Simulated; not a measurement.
How long does r²SCAN take for Sn2Si2H3F?

Sn2Si2H3F has 8 atoms, and is taken here as neutral and with spin multiplicity 1. A run at the r²SCAN-D4/def2-SVP level (117 basis functions) needed 4.2 s, on 2 threads of an Intel Xeon Platinum 8259CL (Cascade Lake).

Neighbour distances: Sn–Si 2.57 to 2.75 Å, Sn–F 2.10 Å, Si–Si 2.40 Å, Si–H 1.50 Å. No bond of normal length joins Sn2Si2HF, H and H, which come within 2.33 Å. Single points, run with an electronic-structure code. Each one ran with 2 threads of an Intel Xeon Platinum 8259CL (Cascade Lake).

Method     Basis                     Energy (hartree)  HOMO–LUMO gap (eV)  Wall time  Notes
r²SCAN-D4  def2-SVP (117 functions)  −1108.94380       1.41                4.2 s      no search from other starts; core potential
HF         STO-3G (80 functions)     −12597.24743      –                   9.3 s

No ratio is drawn from the two times, since the runs differ in settings.

The r²SCAN-D4/def2-SVP run was launched with:
    dft run input.yaml --threads 2 --pin off --max-ram 4350MiB --events-out events.jsonl --progress --plain --runs-dir runs

Times are wall-clock times, each measured once on a host shared with other jobs, which makes it rough. The program was a development build of December 2026, and later builds may differ in speed. Unless noted, its times include a search for a lower state from other starts. Results belong to these settings; their convergence is not shown here.
